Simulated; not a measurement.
# Mg3ZnO4: results and run times by method

The system is a crystal of composition Mg3ZnO4. A run at the HSE06 level (8 atoms, 4×4×4 k mesh) finished in 39 s, on one NVIDIA H100 GPU and 2 threads of an AMD EPYC 7R13 (Zen 3). Every run below took under a minute.

Cell: 8 atoms, space group Pm-3m, edges of 4.223 Å, angles of 90°, 9.41 Å³ per atom. Single points with forces, stress and bands on a path, run with an electronic-structure code. Settings: no spin polarisation.

| Method | Basis | k mesh | Gap (eV) | Pressure (GPa) | Wall time | Hardware | Notes |
| --- | --- | --- | --- | --- | --- | --- | --- |
| PBE | PAW, 420 eV | 6×6×6 | 2.34 | 6.2 | 2.9 s | 2 threads, AMD EPYC 7R13 (Zen 3) | also fields on a grid |
| r²SCAN | PAW, 500 eV | 6×6×6 | 3.05 | 0.0 | 3.6 s | 2 threads, AMD EPYC 7R13 (Zen 3) |  |
| HSE06 | PAW, 420 eV | 4×4×4 | 4.21 | −0.1 | 39 s | 1 × NVIDIA H100 + 2 threads, AMD EPYC 7R13 (Zen 3) | also fields on a grid |
| PBE0 | PAW, 420 eV | 4×4×4 | 4.93 | 0.0 | 27 s | 1 × NVIDIA H100 + 2 threads, AMD EPYC 7R13 (Zen 3) |  |

No ratio to PBE is drawn for r²SCAN, HSE06 or PBE0, since the runs differ in hardware or settings.

Starting cell: 8 atoms, space group Pm-3m, edges of 4.276 Å, angles of 90°, 9.77 Å³ per atom. Relaxations of cell and atoms, computed with an electronic-structure code. Further output: fields on a grid. Settings: a 6×6×6 k mesh; no spin polarisation. Each one ran with 4 threads of an Intel Xeon at 2.5 GHz (Skylake/Cascade Lake).

| Method | Basis | Relaxed volume (Å³/atom) | Gap (eV) | Wall time |
| --- | --- | --- | --- | --- |
| PBEsol | PAW, 420 eV | 9.45 | 2.22 | 28 s |
| r²SCAN | PAW, 500 eV | 9.41 | 3.05 | 31 s |

No cost ratio is given, since the runs differ in settings.

The r²SCAN (relaxation) run was launched with `dft run input.yaml --threads 4 --pin off --max-ram 6451MiB --backend cpu --events-out ev --progress --plain --runs-dir out`.

Each time is the wall time of a single run on a host shared with other jobs, which makes it rough. Other jobs may have used the GPU too. The times of the program are those of a development build of December 2026. Gaps are read on the k mesh, which can miss the band edges. The results hold for the settings shown, and need not be converged.
